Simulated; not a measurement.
# The cost of calculations on C4H6BN

C4H6BN has 12 atoms, and is taken here with a charge of −1 and with spin multiplicity 2. A run at the B97M-V/def2-TZVP level (222 basis functions) took 30 s, on 4 threads of an Arm Neoverse V1. Every run below took under a minute.

Neighbour distances include: C–N 1.27 Å, C–C 1.37 to 1.49 Å, B–C 1.53 to 1.60 Å, N–H 1.02 Å. Single point with forces, run with an electronic-structure code. Settings: def2-TZVP (222 functions); restricted open-shell. B97M-V took 30 s on 4 threads of an Arm Neoverse V1. Result: energy −235.65708 hartree.

Another geometry was used too. Neighbour distances include: C–N 1.24 Å, C–C 1.38 to 1.53 Å, B–C 1.55 to 1.60 Å, N–H 1.06 Å. The geometry need not be a minimum. Single point, computed with an electronic-structure code. Settings: cc-pVDZ (114 functions); unrestricted. RPBE-D3(BJ)-ATM took 2.2 s on 4 threads of an Arm Neoverse V1. Result: energy −235.62027 hartree.

The B97M-V/def2-TZVP run was launched with `dft run in.yaml --threads 4 --pin off --events-out ev --progress --plain --max-ram 10444MiB`.

Times are wall-clock times, each measured once on a host shared with other jobs, which makes it rough. The times of the program are those of a development build of December 2026. Unless noted, its times include a search for a lower state from other starts. Results belong to these settings; their convergence is not shown here.
